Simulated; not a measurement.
# Li4Br3: results and run times by method

Li4Br3 has 7 atoms, and is taken here with a charge of +1 and with spin multiplicity 1. A run at the CCSD(T)/def2-SVP level (132 basis functions) took 26 s, on 4 threads of an Arm Neoverse V1, building on an earlier run. Every run below took under a minute.

Neighbour distances: Li–Br 2.29 to 2.54 Å. Single points, run with an electronic-structure code. Settings: no search from other starts; started from an earlier run. Each one ran with 4 threads of an Arm Neoverse V1.
- PBE-D4 (def2-TZVP, 200 functions; also forces): 3.0 s; energy −7751.46295 hartree, HOMO–LUMO gap 3.54 eV
- B97M-V (def2-TZVP, 200 functions): 12 s; energy −7751.43709 hartree, HOMO–LUMO gap 4.11 eV
- r²SCAN-D4 (def2-TZVP, 200 functions): 5.5 s; energy −7752.66299 hartree, HOMO–LUMO gap 4.78 eV
- HF (def2-TZVP, 200 functions): 2.4 s; energy −7747.26826 hartree, HOMO–LUMO gap 9.55 eV
- PBE0-D4 (def2-TZVP, 200 functions): 5.0 s; energy −7751.75654 hartree, HOMO–LUMO gap 5.34 eV
- CCSD(T) (def2-SVP, 132 functions; 27 frozen orbitals): 26 s; energy −7747.05733 hartree, correlation energy −0.74484 hartree

No ratio to PBE-D4/def2-TZVP is drawn for the higher levels, since the runs differ in settings.

The CCSD(T)/def2-SVP run was launched with `dft run in.yaml --threads 4 --pin off --events-out ev --progress --plain --max-ram 3916MiB`.

Times are wall-clock times, each measured once on a host shared with other jobs, which makes it rough. The program was a development build of December 2026, and later builds may differ in speed. The results hold for the settings shown, and need not be converged.
